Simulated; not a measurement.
# What PBE and CCSD(T) cost for CH2BLi

CH2BLi has 5 atoms, and is taken here as neutral and with spin multiplicity 1. A run at the CCSD(T)/def2-TZVPP level (109 basis functions) needed 1.9 s, on 2 threads of an Arm Neoverse V2. Every run below took under ten seconds.

Neighbour distances: B–C 1.40 Å, Li–B 2.11 Å, C–H 1.09 Å. Single points, computed with an electronic-structure code. Settings: def2-TZVPP (109 functions). Each run used 2 threads of an Arm Neoverse V2.

| Method | Energy (hartree) | Correlation energy (hartree) | HOMO–LUMO gap (eV) | Wall time | Notes |
| --- | --- | --- | --- | --- | --- |
| PBE-D4 | −71.49036 | – | – | 0.55 s |  |
| r²SCAN-D4 | −71.56140 | – | – | 1.1 s |  |
| B3LYP-D4 | −71.63210 | – | – | 0.65 s |  |
| PBE0-D4 | −71.50414 | – | 3.92 | 0.65 s |  |
| ωB97M-V | −71.57170 | – | – | 2.4 s |  |
| CCSD(T) | −71.43711 | −0.33456 | – | 1.9 s | 2 frozen orbitals |

At the same numerical settings on the same kind of machine, ωB97M-V took about 2.2 times as long as r²SCAN-D4, and CCSD(T) about 1.7 times. No ratio to r²SCAN-D4 is drawn for B3LYP-D4 or PBE0-D4, because of a very short run.

The CCSD(T) run was launched with `dft run in.yaml --threads 2 --pin off --events-out ev --progress --plain --max-ram 4352MiB`.

Each time is the wall time of a single run on a shared host, where other jobs can slow it. The program was a development build of December 2026, and later builds may differ in speed. Unless noted, its times include a search for a lower state from other starts. The results hold for the settings shown, and need not be converged.
